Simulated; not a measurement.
# The cost of calculations on SiH3O2

SiH3O2 has 6 atoms, and is taken here as neutral and with spin multiplicity 2. A geometry optimisation at the PBE0-D4/def2-SVP level (61 basis functions) finished in 56 s, on 1 thread of an Intel Xeon Platinum 8488C (Sapphire Rapids).

Neighbour distances at the start: Si–O 1.62 to 1.65 Å, O–H 0.95 to 0.99 Å. Geometry optimisation, run with an electronic-structure code. Settings: def2-SVP (61 functions); unrestricted. PBE0-D4 took 56 s on 1 thread of an Intel Xeon Platinum 8488C (Sapphire Rapids). Result: energy −441.22124 hartree, dipole 3.83 D.

Neighbour distances at the start: Si–O 1.64 to 1.65 Å, O–H 0.96 to 0.97 Å. Geometry optimisation, run with an electronic-structure code. Settings: def2-SVP (61 functions); unrestricted. PBE-D4 took 18 s on 2 threads of an Intel Xeon Platinum 8375C (Ice Lake). Result: energy −441.19730 hartree, dipole 3.61 D.

The PBE0-D4 run was launched with `dft run input.yaml --threads 1 --pin off --max-ram 2048MiB --backend cpu --events-out ev --progress --plain --runs-dir out`.

Each time is the wall time of a single run on a shared host, where other jobs can slow it. The times of the program are those of a development build of December 2026. Unless noted, its times include a search for a lower state from other starts. Results belong to these settings; their convergence is not shown here.
